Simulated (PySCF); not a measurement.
# Timings for C10H12O2: PBE and PBE0

C10H12O2 (SMILES CCCOC(=O)c1ccccc1) has 24 atoms, and is taken here as neutral and with spin multiplicity 1. An NMR calculation at the PBE0/pcSseg-1 level (264 basis functions) took 61 s in PySCF, on 2 threads of an Intel Xeon Platinum 8259CL (Cascade Lake).

Neighbour distances: C–O 1.21 to 1.42 Å, C–C 1.39 to 1.52 Å, C–H 1.09 to 1.10 Å. NMR calculations, computed with PySCF 2.14.0 (with in-house routines). Settings: pcSseg-1 (264 functions); density fitting. Each one ran with 2 threads of an Intel Xeon Platinum 8259CL (Cascade Lake).

| Method | Mean C shielding (ppm) | Mean H shielding (ppm) | HOMO–LUMO gap (eV) | Wall time | Notes |
| --- | --- | --- | --- | --- | --- |
| PBE | 73.1 | 26.73 | 4.14 | 78 s |  |
| PBE0 | 76.0 | 26.76 | 6.21 | 61 s | also field gradients |

No cost ratio is given, since the runs differ in settings.

Times are wall-clock times, each measured once on a host shared with other jobs, which makes it rough. Results belong to these settings; their convergence is not shown here.
